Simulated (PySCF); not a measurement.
# What PBE0 and B3LYP cost for C8H7FO

C8H7FO (SMILES Cc1cccc(C(=O)F)c1) has 17 atoms, and is taken here as neutral and with spin multiplicity 1. An NMR calculation at the B3LYP/pcSseg-1 level (205 basis functions) needed 31 s in PySCF, on 1 thread of an Arm Neoverse V1. Every run below took under a minute.

Neighbour distances: C–F 1.34 Å, C–O 1.19 Å, C–C 1.39 to 1.50 Å, C–H 1.09 to 1.10 Å. NMR calculations, run with PySCF 2.14.0 (with in-house routines). Settings: pcSseg-1 (205 functions); density fitting. Each run used 1 thread of an Arm Neoverse V1.
- B3LYP: 31 s; mean C shielding 52.4 ppm, mean H shielding 25.93 ppm, HOMO–LUMO gap 5.38 eV
- PBE0 (also field gradients): 33 s; mean C shielding 58.2 ppm, mean H shielding 25.73 ppm, HOMO–LUMO gap 5.78 eV

No ratio is drawn from the two times, since the runs differ in settings.

Times are wall-clock times, each measured once on a shared host, where other jobs can slow it. The results hold for the settings shown, and need not be converged.
